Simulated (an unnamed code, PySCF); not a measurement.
# What r²SCAN and CCSD(T) cost for C3H6BClO

C3H6BClO (SMILES ClB1CCCO1) has 12 atoms, and is taken here as neutral and with spin multiplicity 1. A run at the CCSD(T)/def2-SVP level (118 basis functions) took 21 s in the unnamed code, on 2 threads of an Intel Xeon at 2.7 GHz.

Neighbour distances include: B–Cl 1.76 Å, C–O 1.43 Å, B–O 1.35 Å, C–C 1.53 to 1.54 Å. Single points, computed with the unnamed code. Each one ran with 2 threads of an Intel Xeon at 2.7 GHz.

| Method | Basis | Energy (hartree) | Correlation energy (hartree) | Wall time | Notes |
| --- | --- | --- | --- | --- | --- |
| MP2 | def2-TZVPP (281 functions) | −677.36269 | −1.02205 | 13 s | 10 frozen orbitals |
| CCSD(T) | def2-SVP (118 functions) | −676.83130 | −0.89000 | 21 s | 10 frozen orbitals |

No cost ratio is given, since the runs differ in settings.

Another geometry was used too. Neighbour distances include: B–Cl 1.71 Å, C–O 1.42 Å, B–O 1.34 Å, C–C 1.54 Å. NMR calculation with field gradients and fields on a grid, computed with PySCF 2.14.0 (with in-house routines). Settings: pcSseg-1 (139 functions); density fitting; PBE0. Result: mean C shielding 145.6 ppm, mean H shielding 29.10 ppm, HOMO–LUMO gap 8.80 eV.

Neighbour distances include: B–Cl 1.71 Å, C–O 1.42 Å, B–O 1.34 Å, C–C 1.54 Å. Single point, computed with the unnamed code. Settings: def2-SVP (118 functions); no search from other starts. r²SCAN-D4 took 2.8 s on 2 threads of an Intel Xeon at 2.7 GHz. Result: energy −677.84214 hartree.

The CCSD(T)/def2-SVP run was launched with `dft run input.yaml --threads 2 --pin off --max-ram 4350MiB --events-out events.jsonl --progress --plain --runs-dir runs`.

Each time is the wall time of a single run on a host shared with other jobs, which makes it rough. The times of the unnamed code are those of a development build of December 2026. Unless noted, its times include a search for a lower state from other starts. The results hold for the settings shown, and need not be converged.
